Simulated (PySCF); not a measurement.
# What KT3 and PBE0 cost for C4H9NO2

C4H9NO2 (SMILES CCCC[N+](=O)[O-]) has 16 atoms, and is taken here as neutral and with spin multiplicity 1. An NMR calculation at the PBE0/pcSseg-2 level (378 basis functions) needed 82 s in PySCF, on 1 thread of an Arm Neoverse V1. Every run below took under five minutes.

Neighbour distances: N–O 1.21 Å, C–N 1.50 Å, C–C 1.52 Å, C–H 1.09 to 1.10 Å. NMR calculations, run with PySCF 2.14.0 (with in-house routines). Settings: pcSseg-2 (378 functions); density fitting. Each run used 1 thread of an Arm Neoverse V1.
- KT3: 1.7 min; mean C shielding 146.6 ppm, mean H shielding 29.51 ppm, HOMO–LUMO gap 4.14 eV
- B97-2: 68 s; mean C shielding 149.1 ppm, mean H shielding 29.57 ppm, HOMO–LUMO gap 6.42 eV
- PBE0 (also field gradients and fields on a grid): 82 s; mean C shielding 149.9 ppm, mean H shielding 29.46 ppm, HOMO–LUMO gap 6.83 eV
- ωB97X-D: 91 s; mean C shielding 149.9 ppm, mean H shielding 29.60 ppm, HOMO–LUMO gap 10.64 eV

With matching settings and hardware, ωB97X-D took about as long as KT3. No ratio to KT3 is drawn for PBE0, since the runs differ in settings.

Each time is the wall time of a single run on a host shared with other jobs, which makes it rough. The results hold for the settings shown, and need not be converged.
